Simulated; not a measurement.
# The cost of calculations on C3H8GaNO

C3H8GaNO (SMILES C=[C](C=O)[GaH2-][NH3+]) has 14 atoms, and is taken here as neutral and with spin multiplicity 1. A run at the CCSD(T)/def2-SVP level (142 basis functions) finished in 36 s, on 4 threads of an Arm Neoverse V1. Every run below took under a minute.

Neighbour distances include: Ga–N 2.16 Å, Ga–C 2.00 Å, C–O 1.21 Å, C–C 1.34 to 1.48 Å. Single points, run with an electronic-structure code. Hardware for each run: 4 threads of an Arm Neoverse V1.
- MP2 (def2-TZVPP, 315 functions; 14 frozen orbitals): 11 s; energy −2172.08140 hartree, correlation energy −1.17828 hartree
- CCSD(T) (def2-SVP, 142 functions; 14 frozen orbitals): 36 s; energy −2171.42696 hartree, correlation energy −1.05914 hartree

No ratio is drawn from the two times, since the runs differ in settings.

The CCSD(T)/def2-SVP run was launched with `dft run input.yaml --threads 4 --pin off --max-ram 7830MiB --events-out events.jsonl --progress --plain --runs-dir runs`.

Times are wall-clock times, each measured once on a shared host, where other jobs can slow it. The times of the program are those of a development build of December 2026. Unless noted, its times include a search for a lower state from other starts. Results belong to these settings; their convergence is not shown here.
